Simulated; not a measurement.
C2H7NO2W at 2 levels of theory: results, times and hardware

C2H7NO2W has 13 atoms, and is taken here as neutral and with spin multiplicity 1. A run at the CCSD(T)/def2-SVP level (137 basis functions) took 86 s, on 2 threads of an Arm Neoverse V1. Every run below took under five minutes.

Neighbour distances include: W–O 1.89 to 2.23 Å, W–N 1.93 Å, W–C 1.93 to 2.13 Å, C–N 1.31 Å. Single points, run with an electronic-structure code. Settings: core potential. Each one ran with 2 threads of an Arm Neoverse V1.

Method   Basis                       Energy (hartree)  Correlation energy (hartree)  Wall time  Notes
MP2      def2-TZVPP (309 functions)  −352.00563        −1.51883                      19 s       5 frozen orbitals
CCSD(T)  def2-SVP (137 functions)    −351.34883        −1.23219                      86 s       5 frozen orbitals

No cost ratio is given, since the runs differ in settings.

The CCSD(T)/def2-SVP run was launched with:
    dft run input.yaml --threads 2 --pin off --max-ram 6090MiB --events-out events.jsonl --progress --plain --runs-dir runs

Times are wall-clock times, each measured once on a host shared with other jobs, which makes it rough. The program was a development build of December 2026, and later builds may differ in speed. Unless noted, its times include a search for a lower state from other starts. Results belong to these settings; their convergence is not shown here.
